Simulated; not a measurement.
# The cost of calculations on Mg5H10

Mg5H10 has 15 atoms, and is taken here as neutral and with spin multiplicity 1. A run at the CCSD(T)/def2-SVP level (140 basis functions) needed 67 s, on 4 threads of an Arm Neoverse V1, building on an earlier run.

Neighbour distances: Mg–Mg 2.88 to 3.02 Å, Mg–H 1.70 to 2.06 Å. Single points, run with an electronic-structure code. Settings: no search from other starts; started from an earlier run. Hardware for each run: 4 threads of an Arm Neoverse V1.

| Method | Basis | Energy (hartree) | Correlation energy (hartree) | HOMO–LUMO gap (eV) | Dipole (D) | Wall time | Notes |
| --- | --- | --- | --- | --- | --- | --- | --- |
| PBE-D4 | def2-TZVP (220 functions) | −1005.74760 | – | 3.66 | 3.52 | 3.8 s | also forces |
| revPBE-D4 | def2-TZVP (220 functions) | −1006.20719 | – | 3.73 | – | 3.1 s |  |
| r²SCAN-D4 | def2-TZVP (220 functions) | −1006.26316 | – | 4.28 | – | 7.0 s |  |
| HF | def2-TZVP (220 functions) | −1003.85406 | – | 10.53 | – | 2.8 s |  |
| PBE0-D4 | def2-TZVP (220 functions) | −1005.86131 | – | 5.47 | – | 6.0 s |  |
| ωB97X-V | def2-TZVP (220 functions) | −1006.23211 | – | 9.52 | – | 14 s |  |
| MP2 | def2-TZVP (220 functions) | −1004.93885 | −1.08475 | – | – | 3.9 s | 5 frozen orbitals |
| CCSD(T) | def2-SVP (140 functions) | −1003.85869 | −0.38254 | – | – | 67 s | 5 frozen orbitals |

No ratio to PBE-D4/def2-TZVP is drawn for the higher levels, since the runs differ in settings.

The CCSD(T)/def2-SVP run was launched with `dft run in.yaml --threads 4 --pin off --events-out ev --progress --plain --max-ram 4787MiB`.

Each time is the wall time of a single run on a host shared with other jobs, which makes it rough. The times of the program are those of a development build of December 2026. Results belong to these settings; their convergence is not shown here.
